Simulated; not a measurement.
What PBE and RPA@PBE cost for Nb2S2

Nb2S2 has 4 atoms, and is taken here as neutral and with spin multiplicity 3, which need not be its ground state. A run at the RPA@PBE/def2-TZVP level (154 basis functions) finished in 7.5 s, on 4 threads of an Arm Neoverse V1, building on an earlier run. Every run below took under a minute.

Neighbour distances: Nb–Nb 2.37 Å, Nb–S 2.37 to 2.38 Å. Single points, run with an electronic-structure code. Settings: unrestricted; no search from other starts. Each run used 4 threads of an Arm Neoverse V1.

Method     Basis                      Energy (hartree)  Correlation energy (hartree)  Wall time  Notes
PBE-D4     def2-TZVP (154 functions)  −910.15933        –                             5.5 s      core potential; started from an earlier run
revPBE-D4  def2-TZVP (154 functions)  −910.41427        –                             4.9 s      core potential; started from an earlier run
B97M-V     def2-TZVP (154 functions)  −910.23571        –                             27 s       core potential; started from an earlier run
r²SCAN-D4  def2-TZVP (154 functions)  −910.44338        –                             30 s       core potential; started from an earlier run
HF         STO-3G (72 functions)      −8218.49250       –                             3.0 s
HSE06-D4   def2-TZVP (154 functions)  −910.11587        –                             16 s       core potential; started from an earlier run
LC-ωPBE    def2-TZVP (154 functions)  −910.16019        –                             19 s       core potential; started from an earlier run
PBE0-D4    def2-TZVP (154 functions)  −910.13025        –                             18 s       core potential; started from an earlier run
MP2        def2-TZVP (154 functions)  −908.90327        −1.00829                      6.5 s      10 frozen orbitals; core potential; started from an earlier run
RPA@PBE    def2-TZVP (154 functions)  −909.38569        −1.61758                      7.5 s      10 frozen orbitals; core potential; started from an earlier run

No ratio to PBE-D4/def2-TZVP is drawn for the higher levels, because of a start from an earlier run. ⟨S²⟩ of the unrestricted determinant reaches 3.30, against 2.00 for a pure spin state.

The RPA@PBE/def2-TZVP run was launched with:
    dft run in.yaml --threads 4 --pin off --events-out ev --progress --plain --max-ram 3916MiB

Each time is the wall time of a single run on a shared host, where other jobs can slow it. The program was a development build of December 2026, and later builds may differ in speed. Results belong to these settings; their convergence is not shown here.
